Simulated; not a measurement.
Na3CrF6: results and run times by method

The system is a crystal of composition Na3CrF6. A run at the r²SCAN level (10 atoms, 6×6×6 k mesh) finished in 97 s, on 2 threads of an Arm Neoverse N1. Every run below took under five minutes.

Cell: 10 atoms, space group Fm-3m, edges of 5.800 Å, angles of 60°, 13.79 Å³ per atom. Single points with forces, stress and populations, computed with an electronic-structure code. Settings: spin-polarised.

Method  Basis        k mesh  Gap (eV)  Pressure (GPa)  Largest force (eV/Å)  Net moment (μB)  Wall time  Hardware                    Notes
PBE     PAW, 420 eV  4×4×4   2.41      −0.2            0.095                 3.00             8.1 s      1 thread, Arm Neoverse V2
r²SCAN  PAW, 500 eV  6×6×6   3.58      −3.2            0.246                 3.00             97 s       2 threads, Arm Neoverse N1  also Bader charges and fields on a grid

No cost ratio is given, since the runs differ in hardware and settings.

The r²SCAN run was launched with:
    dft run input.yaml --threads 2 --pin off --max-ram 4096MiB --backend cpu --events-out ev --progress --plain --runs-dir out

Times are wall-clock times, each measured once on a shared host, where other jobs can slow it. The program was a development build of December 2026, and later builds may differ in speed. With spin, its times can include a search for a lower state. Gaps are read on the k mesh, which can miss the band edges. The results hold for the settings shown, and need not be converged.
